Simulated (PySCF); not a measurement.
# What PBE and CAM-B3LYP cost for TlH3

TlH3 has 4 atoms, and is taken here as neutral and with spin multiplicity 1. A run at the CAM-B3LYP level (41 basis functions) finished in 0.80 s in PySCF, on 2 threads of an Intel Xeon 6975P-C (Granite Rapids), building on an earlier run. Every run below took under ten seconds.

Neighbour distances: Tl–H 1.76 Å. Single points with forces, run with PySCF 2.14.0. Settings: Tl def2-SVP with ECP60, H def2-SVP (41 functions); density fitting; started from an earlier run. Each one ran with 2 threads of an Intel Xeon 6975P-C (Granite Rapids).
- PBE: 0.70 s; energy −174.25591 hartree, HOMO–LUMO gap 4.28 eV
- TPSS: 1.0 s; energy −174.19156 hartree, HOMO–LUMO gap 4.62 eV
- HF: 0.20 s; energy −173.16990 hartree, HOMO–LUMO gap 11.35 eV
- CAM-B3LYP: 0.80 s; energy −174.19451 hartree, HOMO–LUMO gap 8.27 eV

No ratio to PBE is drawn for TPSS or CAM-B3LYP, because of a start from an earlier run.

The CAM-B3LYP run was launched with `OMP_NUM_THREADS=2 python run.py`.

Times are wall-clock times, each measured once on a shared host, where other jobs can slow it. The results hold for the settings shown, and need not be converged.
